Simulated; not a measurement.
# What PBE and RPA@PBE cost for Cu3Sn3

Cu3Sn3 has 6 atoms, and is taken here as neutral and with spin multiplicity 2. A run at the RPA@PBE/def2-TZVP level (285 basis functions) needed 29 s, on 4 threads of an Intel Xeon at 2.6 GHz, building on an earlier run. Every run below took under a minute.

Neighbour distances: Sn–Sn 2.99 Å, Cu–Sn 2.60 to 2.84 Å, Cu–Cu 2.48 Å. Single points, computed with an electronic-structure code. Settings: unrestricted; no search from other starts; core potential; started from an earlier run. Each run used 4 threads of an Intel Xeon at 2.6 GHz.
- PBE-D4 (def2-SVP, 171 functions; also forces): 6.5 s; energy −5563.21820 hartree, dipole 0.93 D
- r²SCAN-D4 (def2-SVP, 171 functions): 14 s; energy −5564.14735 hartree
- BHLYP-D4 (def2-SVP, 171 functions): 13 s; energy −5563.53471 hartree
- PBE0-D4 (def2-SVP, 171 functions): 7.5 s; energy −5563.22469 hartree
- PBE-QIDH (def2-SVP, 171 functions; 39 frozen orbitals): 21 s; energy −5561.41035 hartree
- RPA@PBE (def2-TZVP, 285 functions; 39 frozen orbitals): 29 s; energy −5559.64929 hartree, correlation energy −2.92512 hartree

No ratio to PBE-D4/def2-SVP is drawn for the higher levels, since the runs differ in settings.

The RPA@PBE/def2-TZVP run was launched with `dft run in.yaml --threads 4 --pin off --events-out ev --progress --plain --max-ram 4787MiB`.

Each time is the wall time of a single run on a shared host, where other jobs can slow it. The times of the program are those of a development build of December 2026. The results hold for the settings shown, and need not be converged.
